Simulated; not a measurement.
# What PBE and CCSD(T) cost for Cr2O3

Cr2O3 has 5 atoms, and is taken here with a charge of −1 and with spin multiplicity 2. A run at the CCSD(T)/def2-SVPD level (137 basis functions) needed 2.9 min, on 4 threads of an Arm Neoverse V2, building on an earlier run. Every run below took under five minutes.

Neighbour distances: Cr–Cr 2.71 Å, Cr–O 1.65 to 2.16 Å, O–O 1.45 Å. Single points, computed with an electronic-structure code. Settings: unrestricted; no search from other starts. Each one ran with 4 threads of an Arm Neoverse V2.

| Method | Basis | Energy (hartree) | Correlation energy (hartree) | Wall time | Notes |
| --- | --- | --- | --- | --- | --- |
| LDA | def2-TZVPD (216 functions) | −2308.69771 | – | 3.1 s | started from an earlier run |
| PBE-D4 | def2-TZVPD (216 functions) | −2314.08989 | – | 6.0 s | started from an earlier run; also forces |
| B97M-V | def2-TZVPD (216 functions) | −2314.17254 | – | 20 s | started from an earlier run |
| r²SCAN-D4 | def2-TZVPD (216 functions) | −2314.60705 | – | 12 s | started from an earlier run |
| HF | STO-3G (51 functions) | −2286.05527 | – | 1.8 s |  |
| PBE0-D4 | def2-TZVPD (216 functions) | −2314.06886 | – | 14 s | started from an earlier run |
| PBE-QIDH | def2-TZVPD (216 functions) | −2313.71354 | – | 19 s | 13 frozen orbitals; started from an earlier run |
| MP2 | def2-TZVPD (216 functions) | −2312.71301 | −1.42276 | 11 s | 13 frozen orbitals; started from an earlier run |
| CCSD(T) | def2-SVPD (137 functions) | −2311.93855 | −1.19242 | 2.9 min | 13 frozen orbitals; started from an earlier run |

No ratio to PBE-D4/def2-TZVPD is drawn for the higher levels, since the runs differ in settings. The highest filled level lies above zero in at least one run, where the extra charge is then held only by the finite basis. ⟨S²⟩ of the unrestricted determinant reaches 5.27, against 0.75 for a pure spin state. The T1 diagnostic reaches 0.065, so coupled cluster is less dependable here than usual.

The CCSD(T)/def2-SVPD run was launched with `dft run in.yaml --threads 4 --pin off --events-out ev --progress --plain --max-ram 4787MiB`.

Each time is the wall time of a single run on a host shared with other jobs, which makes it rough. The program was a development build of December 2026, and later builds may differ in speed. The results hold for the settings shown, and need not be converged.
